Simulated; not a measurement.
# What PBE and PBE0 cost for AlGeNH6SO

AlGeNH6SO (SMILES [NH2][Al]([SH])[GeH2][OH]) has 11 atoms, and is taken here as neutral and with spin multiplicity 1. A geometry optimisation at the PBE0-D4/def2-SVP level (126 basis functions) finished in 2.3 min, on 2 threads of an Arm Neoverse V1.

Neighbour distances at the start include: Al–Ge 2.45 Å, Ge–O 1.85 Å, Al–S 2.24 Å, Al–N 1.88 Å. Geometry optimisations, computed with an electronic-structure code. Settings: def2-SVP (126 functions).
- PBE-D4: 45 s on 2 threads of an Arm Neoverse V2; energy −2849.97969 hartree, dipole 2.47 D
- BHLYP: 1.7 min on 2 threads of an Arm Neoverse V1; energy −2850.65401 hartree, dipole 2.50 D
- PBE0-D4: 2.3 min on 2 threads of an Arm Neoverse V1; energy −2850.09769 hartree, dipole 2.38 D

No ratio to PBE-D4 is drawn for BHLYP or PBE0-D4, since the runs differ in hardware and settings.

The PBE0-D4 run was launched with `dft run input.yaml --threads 2 --pin off --max-ram 3072MiB --backend cpu --events-out ev --progress --plain --runs-dir out`.

Times are wall-clock times, each measured once on a host shared with other jobs, which makes it rough. The program was a development build of December 2026, and later builds may differ in speed. Unless noted, its times include a search for a lower state from other starts. The results hold for the settings shown, and need not be converged.
